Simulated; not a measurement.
# CH4FNSi at 4 levels of theory: results, times and hardware

CH4FNSi (SMILES [CH2][Si](=[NH2+])F) has 8 atoms, and is taken here with a charge of +1 and with spin multiplicity 2. A run at the CCSD(T)/def2-SVP level (80 basis functions) finished in 4.2 s, on 2 threads of an Intel Xeon 6975P-C (Granite Rapids). Every run below took under ten seconds.

Neighbour distances include: Si–F 1.58 Å, Si–N 1.64 Å, Si–C 1.78 Å, N–H 1.02 Å. Single points, computed with an electronic-structure code. Settings: unrestricted. Each run used 2 threads of an Intel Xeon 6975P-C (Granite Rapids).

| Method | Basis | Energy (hartree) | Correlation energy (hartree) | Wall time | Notes |
| --- | --- | --- | --- | --- | --- |
| PBE0 | def2-TZVPD (193 functions) | −484.12306 | – | 3.3 s | also forces |
| MP2 | def2-TZVPP (191 functions) | −483.61287 | −0.69157 | 1.9 s | 8 frozen orbitals |
| CCSD(T) | def2-SVP (80 functions) | −483.15573 | −0.59025 | 4.2 s | 8 frozen orbitals |

No ratio to PBE0/def2-TZVPD is drawn for MP2/def2-TZVPP or CCSD(T)/def2-SVP, since the runs differ in settings.

Another geometry was used too. Neighbour distances include: Si–F 1.57 Å, Si–N 1.67 Å, Si–C 1.81 Å, N–H 1.01 to 1.02 Å. Single point, computed with an electronic-structure code. Settings: def2-SVP (80 functions); unrestricted; no search from other starts. r²SCAN-D4 took 0.94 s on 2 threads of an Intel Xeon 6975P-C (Granite Rapids). Result: energy −483.98406 hartree.

The CCSD(T)/def2-SVP run was launched with `dft run input.yaml --threads 2 --pin off --max-ram 4350MiB --events-out events.jsonl --progress --plain --runs-dir runs`.

Each time is the wall time of a single run on a host shared with other jobs, which makes it rough. The times of the program are those of a development build of December 2026. Unless noted, its times include a search for a lower state from other starts. The results hold for the settings shown, and need not be converged.
